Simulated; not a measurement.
# What PBE and PBE0 cost for C4H12Ge

C4H12Ge has 17 atoms, and is taken here as neutral and with spin multiplicity 3, which need not be its ground state. A run at the PBE0-D4/def2-TZVP level (244 basis functions) took 34 s, on 2 threads of an AMD EPYC 7R13 (Zen 3). Every run below took under a minute.

Neighbour distances: Ge–C 1.97 Å, C–H 1.11 Å. Single points, computed with an electronic-structure code. Settings: def2-TZVP (244 functions); unrestricted; no search from other starts. Each one ran with 2 threads of an AMD EPYC 7R13 (Zen 3).

| Method | Energy (hartree) | Wall time | Notes |
| --- | --- | --- | --- |
| PBE-D4 | −2235.93689 | 23 s | started from an earlier run |
| r²SCAN-D4 | −2236.35502 | 35 s | started from an earlier run |
| PBE0-D4 | −2236.00519 | 34 s |  |

No ratio to PBE-D4 is drawn for r²SCAN-D4 or PBE0-D4, because of different settings or a start from an earlier run.

The PBE0-D4 run was launched with `dft run in.yaml --threads 2 --pin off --events-out ev --progress --plain --max-ram 32768MiB --backend cpu`.

Each time is the wall time of a single run on a host shared with other jobs, which makes it rough. The times of the program are those of a development build of December 2026. Results belong to these settings; their convergence is not shown here.
